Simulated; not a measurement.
# Timings for CmCl3: PBE and r²SCAN

The system is a crystal of composition CmCl3. A run at the r²SCAN level (8 atoms, 4×4×2 k mesh) took 34 s, on 2 threads of an Arm Neoverse V2.

Cell: 8 atoms, space group Pm-3m, edges of 7.668, 7.668 and 10.845 Å, angles of 45°, 45° and 60°, 39.86 Å³ per atom. Single points with forces, stress, populations and fields on a grid, computed with an electronic-structure code. Settings: a 4×4×2 k mesh; spin-polarised. Hardware for each run: 2 threads of an Arm Neoverse V2.

| Method | Basis | Gap (eV) | Pressure (GPa) | Wall time | Notes |
| --- | --- | --- | --- | --- | --- |
| PBE | PAW, 420 eV | 3.05 | 0.0 | 83 s | started from an earlier run; also bands on a path, DOS and Bader charges |
| r²SCAN | PAW, 500 eV | 4.19 | −0.2 | 34 s |  |

No ratio is drawn from the two times, since the runs differ in settings.

The r²SCAN run was launched with `dft run input.yaml --threads 2 --pin off --max-ram 3072MiB --backend cpu --events-out ev --progress --plain --runs-dir out`.

Times are wall-clock times, each measured once on a shared host, where other jobs can slow it. The times of the program are those of a development build of December 2026. With spin, its times can include a search for a lower state. Gaps are read on the k mesh, which can miss the band edges. Some runs may not have reached the lowest state. Results belong to these settings; their convergence is not shown here.
